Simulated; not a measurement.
# The cost of calculations on BSnPH4

BSnPH4 has 7 atoms, and is taken here as neutral and with spin multiplicity 1. A run at the r²SCAN-D4/def2-SVP level (78 basis functions) took 2.8 s, on 1 thread of an Arm Neoverse V2. Every run below took under ten seconds.

Neighbour distances include: Sn–P 2.43 Å, B–Sn 2.74 Å, B–P 2.06 Å, P–H 1.42 Å. Single points, run with an electronic-structure code. Each run used 1 thread of an Arm Neoverse V2.
- r²SCAN-D4 (def2-SVP, 78 functions; no search from other starts; core potential): 2.8 s; energy −582.79256 hartree, HOMO–LUMO gap 2.09 eV
- HF (STO-3G, 45 functions): 0.83 s; energy −6326.85273 hartree

No cost ratio is given, since the runs differ in settings.

The r²SCAN-D4/def2-SVP run was launched with `dft run input.yaml --threads 1 --pin off --max-ram 2610MiB --events-out events.jsonl --progress --plain --runs-dir runs`.

Each time is the wall time of a single run on a shared host, where other jobs can slow it. The program was a development build of December 2026, and later builds may differ in speed. Unless noted, its times include a search for a lower state from other starts. Results belong to these settings; their convergence is not shown here.
